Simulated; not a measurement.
# Timings for Mo2N2: PBE, RPA@PBE and more

Mo2N2 has 4 atoms, and is taken here as neutral and with spin multiplicity 5, which need not be its ground state. A run at the RPA@PBE/def2-TZVP level (142 basis functions) took 3.5 s, on 4 threads of an Arm Neoverse V2, building on an earlier run. Every run below took under a minute.

Neighbour distances: Mo–Mo 2.54 Å, Mo–N 1.85 Å. Single points, computed with an electronic-structure code. Settings: def2-TZVP (142 functions); unrestricted; no search from other starts; core potential; started from an earlier run. Each one ran with 4 threads of an Arm Neoverse V2.

| Method | Energy (hartree) | Correlation energy (hartree) | Wall time | Notes |
| --- | --- | --- | --- | --- |
| BLYP-D4 | −245.87705 | – | 2.4 s |  |
| PBE-D4 | −245.87015 | – | 2.1 s |  |
| r²SCAN-D4 | −245.92804 | – | 12 s |  |
| HF | −243.91944 | – | 2.7 s |  |
| B3LYP-D4 | −245.93959 | – | 6.5 s |  |
| PBE0-D4 | −245.74411 | – | 6.0 s |  |
| r²SCAN0-D4 | −245.77609 | – | 15 s |  |
| B2PLYP | −245.59734 | – | 7.0 s | 2 frozen orbitals |
| RPA@PBE | −245.57451 | −1.81448 | 3.5 s | 2 frozen orbitals |

No ratio to PBE-D4 is drawn for the higher levels, because of a start from an earlier run. ⟨S²⟩ of the unrestricted determinant reaches 7.99, against 6.00 for a pure spin state.

The RPA@PBE run was launched with `dft run in.yaml --threads 4 --pin off --events-out ev --progress --plain --max-ram 3916MiB`.

Times are wall-clock times, each measured once on a host shared with other jobs, which makes it rough. The program was a development build of December 2026, and later builds may differ in speed. The results hold for the settings shown, and need not be converged.
